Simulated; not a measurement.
What LDA and CCSD(T) cost for Ge2H4Se

Ge2H4Se (SMILES [GeH2]1[GeH2][Se]1) has 7 atoms, and is taken here as neutral and with spin multiplicity 1. A run at the CCSD(T)/def2-TZVPP level (200 basis functions) took 2.0 min, on 4 threads of an Arm Neoverse V1. Every run below took under five minutes.

Neighbour distances: Ge–Se 2.38 Å, Ge–Ge 2.36 Å, Ge–H 1.53 Å. Single points, run with an electronic-structure code. Each one ran with 4 threads of an Arm Neoverse V1.

Method     Basis                       Energy (hartree)  Correlation energy (hartree)  HOMO–LUMO gap (eV)  Dipole (D)  Wall time  Notes
LDA        def2-TZVPP (200 functions)  −6548.23230       –                             4.06                –           1.1 s
revPBE-D4  def2-TZVPP (200 functions)  −6557.49189       –                             4.21                –           2.0 s
B97M-V     def2-TZVPP (200 functions)  −6556.78332       –                             4.72                –           10 s
r²SCAN-D4  def2-TZVPP (200 functions)  −6557.96904       –                             4.70                1.91        5.5 s      also forces
HSE06-D4   def2-TZVPP (200 functions)  −6557.19752       –                             5.38                –           3.8 s
LC-ωPBE    def2-TZVPP (200 functions)  −6557.11547       –                             10.80               –           2.6 s
PBE0-D4    def2-TZVPP (200 functions)  −6557.19385       –                             6.14                –           3.3 s
PBE-QIDH   def2-TZVPP (200 functions)  −6556.21537       –                             –                   –           6.0 s      27 frozen orbitals
MP2        def2-QZVPP (387 functions)  −6554.67671       −1.61183                      –                   –           22 s       27 frozen orbitals
RPA@PBE    def2-TZVPP (200 functions)  −6554.07480       −1.21505                      –                   –           4.2 s      27 frozen orbitals
CCSD(T)    def2-TZVPP (200 functions)  −6553.76183       −0.82789                      –                   –           2.0 min    27 frozen orbitals

On like hardware and at like settings, PBE-QIDH/def2-TZVPP took about 5.2 times as long as LDA/def2-TZVPP, RPA@PBE/def2-TZVPP about 3.6 times and CCSD(T)/def2-TZVPP about 110 times. No ratio to LDA/def2-TZVPP is drawn for r²SCAN-D4/def2-TZVPP or MP2/def2-QZVPP, since the runs differ in settings.

Each time is the wall time of a single run on a host shared with other jobs, which makes it rough. The program was a development build of December 2026, and later builds may differ in speed. Unless noted, its times include a search for a lower state from other starts. Results belong to these settings; their convergence is not shown here.
